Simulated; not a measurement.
How long does RPA@PBE take for C4H12CuPS?

C4H12CuPS has 19 atoms, and is taken here as neutral and with spin multiplicity 1. A run at the RPA@PBE/def2-TZVP level (315 basis functions) took 18 s, on 4 threads of an Arm Neoverse V1, building on an earlier run.

Neighbour distances include: Cu–S 2.24 Å, Cu–P 2.87 Å, Cu–C 1.91 Å, P–S 2.01 Å. Single points, run with an electronic-structure code. Settings: def2-TZVP (315 functions); no search from other starts; started from an earlier run. Each one ran with 4 threads of an Arm Neoverse V1.

Method     Energy (hartree)  Correlation energy (hartree)  HOMO–LUMO gap (eV)  Wall time  Notes
LDA        −2532.96432       –                             3.81                3.5 s
BLYP-D4    −2539.89816       –                             3.76                7.0 s
r²SCAN-D4  −2539.71842       –                             4.08                13 s
PBE0-D4    −2539.17539       –                             5.67                13 s
PBE-QIDH   −2538.67256       –                             –                   20 s       23 frozen orbitals
MP2        −2537.26886       −1.49617                      –                   13 s       23 frozen orbitals
RPA@PBE    −2537.95843       −2.30432                      –                   18 s       23 frozen orbitals

No ratio to LDA is drawn for the higher levels, because of a start from an earlier run.

The RPA@PBE run was launched with:
    dft run in.yaml --threads 4 --pin off --events-out ev --progress --plain --max-ram 4787MiB

Times are wall-clock times, each measured once on a host shared with other jobs, which makes it rough. The times of the program are those of a development build of December 2026. Results belong to these settings; their convergence is not shown here.
